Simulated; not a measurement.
# What HF and r²SCAN cost for CH6FGeIn

CH6FGeIn has 10 atoms, and is taken here as neutral and with spin multiplicity 1. A run at the r²SCAN-D4/def2-SVP level (116 basis functions) needed 3.3 s, on 2 threads of an Arm Neoverse V1. Every run below took under ten seconds.

Neighbour distances: Ge–F 1.80 Å, Ge–C 1.98 Å, Ge–H 1.49 to 1.52 Å, C–H 1.09 Å. No bond of normal length joins CH5FGe, In and H, which come within 2.17 Å. Single points, computed with an electronic-structure code. Each one ran with 2 threads of an Arm Neoverse V1.
- r²SCAN-D4 (def2-SVP, 116 functions; no search from other starts; core potential): 3.3 s; energy −2408.31767 hartree
- HF (STO-3G, 61 functions): 0.97 s; energy −7873.44787 hartree

No cost ratio is given, since the runs differ in settings.

The r²SCAN-D4/def2-SVP run was launched with `dft run input.yaml --threads 2 --pin off --max-ram 4350MiB --events-out events.jsonl --progress --plain --runs-dir runs`.

Each time is the wall time of a single run on a shared host, where other jobs can slow it. The times of the program are those of a development build of December 2026. Unless noted, its times include a search for a lower state from other starts. Results belong to these settings; their convergence is not shown here.
